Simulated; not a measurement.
# C5H7NO2 at 2 levels of theory: results, times and hardware

C5H7NO2 (SMILES N#CCC1COCO1) has 15 atoms, and is taken here as neutral and with spin multiplicity 1. A run at the r²SCAN-D4/def2-SVP level (147 basis functions) needed 1.9 s, on 4 threads of an Arm Neoverse V2. Every run below took under ten seconds.

Neighbour distances: C–O 1.39 to 1.42 Å, C–N 1.14 Å, C–C 1.44 to 1.55 Å, C–H 1.09 to 1.11 Å. Single points, run with an electronic-structure code. Hardware for each run: 4 threads of an Arm Neoverse V2.

| Method | Basis | Energy (hartree) | Wall time | Notes |
| --- | --- | --- | --- | --- |
| r²SCAN-D4 | def2-SVP (147 functions) | −399.37971 | 1.9 s | no search from other starts |
| HF | STO-3G (47 functions) | −392.53206 | 0.20 s |  |

No cost ratio is given, since the runs differ in settings.

The r²SCAN-D4/def2-SVP run was launched with `dft run input.yaml --threads 4 --pin off --max-ram 7830MiB --events-out events.jsonl --progress --plain --runs-dir runs`.

Each time is the wall time of a single run on a host shared with other jobs, which makes it rough. The times of the program are those of a development build of December 2026. Unless noted, its times include a search for a lower state from other starts. Results belong to these settings; their convergence is not shown here.
